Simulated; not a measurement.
# Timings for C4H4ClF3: r²SCAN, CCSD(T) and more

C4H4ClF3 (SMILES CC(F)=CC(F)(F)Cl) has 12 atoms, and is taken here as neutral and with spin multiplicity 1. A run at the CCSD(T)/def2-SVP level (136 basis functions) finished in 28 s, on 4 threads of an Arm Neoverse V1. Every run below took under a minute.

Neighbour distances: C–Cl 1.80 Å, C–F 1.33 to 1.34 Å, C–C 1.34 to 1.49 Å, C–H 1.09 to 1.10 Å. Single points, computed with an electronic-structure code. Each one ran with 4 threads of an Arm Neoverse V1.

| Method | Basis | Energy (hartree) | Correlation energy (hartree) | Wall time | Notes |
| --- | --- | --- | --- | --- | --- |
| MP2 | def2-TZVPP (315 functions) | −913.37193 | −1.57689 | 7.5 s | 12 frozen orbitals |
| CCSD(T) | def2-SVP (136 functions) | −912.38714 | −1.29913 | 28 s | 12 frozen orbitals |

No ratio is drawn from the two times, since the runs differ in settings.

Another geometry was used too. Neighbour distances: C–Cl 1.81 Å, C–F 1.34 to 1.35 Å, C–C 1.33 to 1.49 Å, C–H 1.08 to 1.09 Å. Single point, computed with an electronic-structure code. Settings: def2-SVP (136 functions); no search from other starts. r²SCAN-D4 took 1.6 s on 4 threads of an Arm Neoverse V1. Result: energy −913.80864 hartree.

The CCSD(T)/def2-SVP run was launched with `dft run input.yaml --threads 4 --pin off --max-ram 7830MiB --events-out events.jsonl --progress --plain --runs-dir runs`.

Each time is the wall time of a single run on a shared host, where other jobs can slow it. The times of the program are those of a development build of December 2026. Unless noted, its times include a search for a lower state from other starts. Results belong to these settings; their convergence is not shown here.
